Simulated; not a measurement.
# MgAu4Se4O12Cl4 at 2 levels of theory: results, times and hardware

The system is a periodic cell of composition MgAu4Se4O12Cl4. A run at the r²SCAN level (25 atoms, 7×4×3 k mesh) needed 15 min, on 2 threads of an Intel Xeon at 2.5 GHz (Skylake/Cascade Lake).

Cell: 25 atoms, space group P1, edges of 4.568, 9.862 and 11.322 Å, angles of 93.3°, 92.2° and 94.2°, 20.29 Å³ per atom. Single points with forces, stress, populations, fields on a grid and field gradients, computed with an electronic-structure code. Settings: a 7×4×3 k mesh; no spin polarisation. Each run used 2 threads of an Intel Xeon at 2.5 GHz (Skylake/Cascade Lake).

| Method | Basis | Gap (eV) | Pressure (GPa) | Largest force (eV/Å) | Wall time |
| --- | --- | --- | --- | --- | --- |
| PBE | PAW, 420 eV | 0.56 | −0.8 | 0.295 | 9.9 min |
| r²SCAN | PAW, 500 eV | 0.64 | −4.1 | 1.188 | 15 min |

No cost ratio is given, since the runs differ in settings.

The r²SCAN run was launched with `dft run input.yaml --threads 2 --pin off --max-ram 5120MiB --backend cpu --events-out ev --progress --plain --runs-dir out`.

Each time is the wall time of a single run on a host shared with other jobs, which makes it rough. The times of the program are those of a development build of December 2026. Gaps are read on the k mesh, which can miss the band edges. Results belong to these settings; their convergence is not shown here.
